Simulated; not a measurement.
# The cost of calculations on NaVSiCO7

The system is a periodic cell of composition NaVSiCO7. A run at the r²SCAN level (22 atoms, 4×3×3 k mesh) finished in 45 s, on 1 thread of an AMD EPYC 9R45 (Zen 5). Every run below took under a minute.

Cell: 22 atoms, space group P2_1, edges of 5.408, 6.426 and 9.062 Å, angles of 90°, 93.3° and 90°, 14.29 Å³ per atom. Single points with forces, stress, populations and field gradients, run with an electronic-structure code. Settings: a 4×3×3 k mesh; no spin polarisation. Each one ran with 1 thread of an AMD EPYC 9R45 (Zen 5).

| Method | Basis | Gap (eV) | Pressure (GPa) | Largest force (eV/Å) | Wall time |
| --- | --- | --- | --- | --- | --- |
| PBE | PAW, 420 eV | 1.59 | −1.4 | 0.554 | 22 s |
| r²SCAN | PAW, 500 eV | 1.81 | −5.4 | 1.271 | 45 s |

No ratio is drawn from the two times, since the runs differ in settings. The forces show that the atoms are well away from equilibrium.

The r²SCAN run was launched with `dft run input.yaml --threads 1 --pin off --max-ram 2560MiB --backend cpu --events-out ev --progress --plain --runs-dir out`.

Times are wall-clock times, each measured once on a shared host, where other jobs can slow it. The times of the program are those of a development build of December 2026. Gaps are read on the k mesh, which can miss the band edges. Results belong to these settings; their convergence is not shown here.
